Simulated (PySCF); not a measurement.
# C8H8N2: results and run times by method

C8H8N2 has 18 atoms, and is taken here as neutral and with spin multiplicity 1. An NMR calculation at the HSE06/pcSseg-1 level (210 basis functions) finished in 72 s in PySCF, on 1 thread of an Arm Neoverse V1.

Neighbour distances include: N–N 1.32 Å, C–N 1.34 Å, C–C 1.36 to 1.49 Å, N–H 1.01 Å. NMR calculations, computed with PySCF 2.14.0 (with in-house routines). Settings: pcSseg-1 (210 functions); density fitting. Each one ran with 1 thread of an Arm Neoverse V1.
- HSE06: 72 s; mean C shielding 68.5 ppm, mean H shielding 25.53 ppm, HOMO–LUMO gap 4.28 eV
- PBE0: 33 s; mean C shielding 69.4 ppm, mean H shielding 25.51 ppm, HOMO–LUMO gap 5.04 eV

Times are wall-clock times, each measured once on a host shared with other jobs, which makes it rough. The results hold for the settings shown, and need not be converged.
